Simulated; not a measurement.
# The cost of calculations on SnGe17

The system is a periodic cell of composition SnGe17. A run at the r²SCAN level (54 atoms, 2×2×2 k mesh) finished in 2.8 min, on 12 threads of an Intel Xeon Platinum 8259CL (Cascade Lake). Every run below took under five minutes.

Starting cell: 54 atoms, edges of 12.096, 12.096 and 12.062 Å, angles of 60.1°, 60.1° and 59.8°, 23.11 Å³ per atom. Relaxation of the atoms, computed with an electronic-structure code. Settings: plane waves to 420 eV with PAW; a 2×2×2 k mesh; no spin polarisation. PBEsol took 3.6 min on 12 threads of an Intel Xeon Platinum 8259CL (Cascade Lake). Result: no gap.

Cell: 54 atoms, edges of 12.096, 12.096 and 12.062 Å, angles of 60.1°, 60.1° and 59.8°, 23.11 Å³ per atom. Its atoms' positions may differ from those above. Single point with analysis of states, computed with an electronic-structure code. Settings: plane waves to 500 eV with PAW; a 2×2×2 k mesh; no spin polarisation. r²SCAN took 2.8 min on 12 threads of an Intel Xeon Platinum 8259CL (Cascade Lake). Result: gap 0.17 eV.

The r²SCAN run was launched with `dft run input.yaml --threads 12 --pin off --max-ram 24576MiB --backend cpu --events-out ev --progress --plain --runs-dir out`.

Times are wall-clock times, each measured once on a host shared with other jobs, which makes it rough. The times of the program are those of a development build of December 2026. Gaps are read on the k mesh, which can miss the band edges. The results hold for the settings shown, and need not be converged.
